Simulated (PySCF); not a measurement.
# The cost of calculations on C4H6Si2

C4H6Si2 (SMILES C#C[SiH2]C#C[SiH3]) has 12 atoms, and is taken here as neutral and with spin multiplicity 1. An NMR calculation at the PBE0/pcSseg-1 level (146 basis functions) finished in 28 s in PySCF, on 1 thread of an Arm Neoverse N1. Every run below took under a minute.

Neighbour distances: Si–C 1.85 Å, C–C 1.20 to 1.21 Å, Si–H 1.47 Å, C–H 1.05 Å. NMR calculations, computed with PySCF 2.14.0 (with in-house routines). Settings: density fitting.

| Method | Basis | Mean C shielding (ppm) | Mean H shielding (ppm) | HOMO–LUMO gap (eV) | Wall time | Hardware | Notes |
| --- | --- | --- | --- | --- | --- | --- | --- |
| OPBE | aug-cc-pVDZ (200 functions) | 106.1 | 27.59 | 5.44 | 29 s | 1 thread, Intel Xeon Platinum 8488C (Sapphire Rapids) |  |
| CAM-B3LYP | 6-31G* (104 functions) | 103.2 | 28.46 | 10.00 | 8.6 s | 1 thread, Intel Xeon Platinum 8488C (Sapphire Rapids) | also field gradients |
| PBE0 | pcSseg-1 (146 functions) | 82.9 | 27.69 | 7.48 | 28 s | 1 thread, Arm Neoverse N1 | also field gradients and fields on a grid |

No ratio to OPBE/aug-cc-pVDZ is drawn for CAM-B3LYP/6-31G* or PBE0/pcSseg-1, since the runs differ in hardware or settings.

Times are wall-clock times, each measured once on a shared host, where other jobs can slow it. Results belong to these settings; their convergence is not shown here.
